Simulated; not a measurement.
What r²SCAN and CCSD(T) cost for CH10OSeSi3

CH10OSeSi3 (SMILES C[SiH]([SiH3])O[SiH2][SeH]) has 16 atoms, and is taken here as neutral and with spin multiplicity 1. A run at the CCSD(T)/def2-SVP level (164 basis functions) took 50 s, on 4 threads of an Arm Neoverse V1. Every run below took under a minute.

Neighbour distances include: Si–Se 2.29 Å, Si–Si 2.36 Å, Si–O 1.65 to 1.68 Å, Si–C 1.87 Å. Single points, run with an electronic-structure code. Each one ran with 4 threads of an Arm Neoverse V1.

Method   Basis                       Energy (hartree)  Correlation energy (hartree)  Wall time  Notes
MP2      def2-TZVPP (376 functions)  −3386.47354       −1.06269                      15 s       26 frozen orbitals
CCSD(T)  def2-SVP (164 functions)    −3385.62085       −0.96489                      50 s       26 frozen orbitals

No ratio is drawn from the two times, since the runs differ in settings.

Another geometry was used too. Neighbour distances include: Si–Se 2.29 Å, Si–Si 2.31 Å, Si–O 1.60 to 1.65 Å, Si–C 1.90 Å. Single point, run with an electronic-structure code. Settings: def2-SVP (164 functions); no search from other starts. r²SCAN-D4 took 2.8 s on 4 threads of an Arm Neoverse V1. Result: energy −3388.67631 hartree.

The CCSD(T)/def2-SVP run was launched with:
    dft run input.yaml --threads 4 --pin off --max-ram 7830MiB --events-out events.jsonl --progress --plain --runs-dir runs

Times are wall-clock times, each measured once on a host shared with other jobs, which makes it rough. The times of the program are those of a development build of December 2026. Unless noted, its times include a search for a lower state from other starts. The results hold for the settings shown, and need not be converged.
